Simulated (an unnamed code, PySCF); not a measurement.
How long does PBE0 take for C2H8As2?

C2H8As2 (SMILES [AsH2]CC[AsH2]) has 12 atoms, and is taken here as neutral and with spin multiplicity 1. A TDDFT calculation at the PBE0/def2-SVPD level (180 basis functions) took 22 s in PySCF, on 1 thread of an AMD EPYC 7B13 (Zen 3).

Neighbour distances: C–As 1.98 to 1.99 Å, C–C 1.52 Å, As–H 1.51 Å, C–H 1.10 Å. Single points, computed with the unnamed code. Hardware for each run: 2 threads of an AMD EPYC (Zen 3).

Method     Basis                     Energy (hartree)  Notes
r²SCAN-D4  def2-SVP (132 functions)  −4552.08246       no search from other starts
HF         STO-3G (54 functions)     −4498.04176

Another geometry was used too. Neighbour distances: C–As 1.99 to 2.00 Å, C–C 1.52 Å, As–H 1.50 to 1.51 Å, C–H 1.09 to 1.10 Å. TDDFT calculation with polarisability and fields on a grid, computed with PySCF 2.14.0 (with in-house routines). Settings: def2-SVPD (180 functions); density fitting. PBE0 (6 singlets and 2 triplets) took 22 s on 1 thread of an AMD EPYC 7B13 (Zen 3). Result: lowest singlet excitation 5.92 eV, HOMO–LUMO gap 6.96 eV.

The r²SCAN-D4/def2-SVP run was launched with:
    dft run input.yaml --threads 2 --pin off --max-ram 4350MiB --events-out events.jsonl --progress --plain --runs-dir runs

Times are wall-clock times, each measured once on a shared host, where other jobs can slow it. The unnamed code was a development build of December 2026. Results belong to these settings; their convergence is not shown here.
